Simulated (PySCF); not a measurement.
# C7H5NS at 3 levels of theory: results, times and hardware

C7H5NS (SMILES c1ccc2sncc2c1) has 14 atoms, and is taken here as neutral and with spin multiplicity 1. An NMR calculation at the PBE0/pcSseg-1 level (185 basis functions) needed 31 s in PySCF, on 1 thread of an Arm Neoverse V1. Every run below took under a minute.

Neighbour distances include: N–S 1.64 Å, C–S 1.74 Å, C–N 1.30 Å, C–C 1.37 to 1.42 Å. NMR calculations, run with PySCF 2.14.0 (with in-house routines). Settings: density fitting. Hardware for each run: 1 thread of an Arm Neoverse V1.
- BHandHLYP (pcSseg-1, 185 functions; also field gradients): 24 s; mean C shielding 44.2 ppm, mean H shielding 23.70 ppm, HOMO–LUMO gap 7.20 eV
- PBE0 (pcSseg-1, 185 functions; also field gradients and fields on a grid): 31 s; mean C shielding 47.5 ppm, mean H shielding 23.49 ppm, HOMO–LUMO gap 5.44 eV
- ωB97X (6-311G**, 200 functions): 36 s; mean C shielding 53.2 ppm, mean H shielding 23.96 ppm, HOMO–LUMO gap 9.51 eV

No ratio to BHandHLYP/pcSseg-1 is drawn for PBE0/pcSseg-1 or ωB97X/6-311G**, since the runs differ in settings.

Each time is the wall time of a single run on a shared host, where other jobs can slow it. Results belong to these settings; their convergence is not shown here.
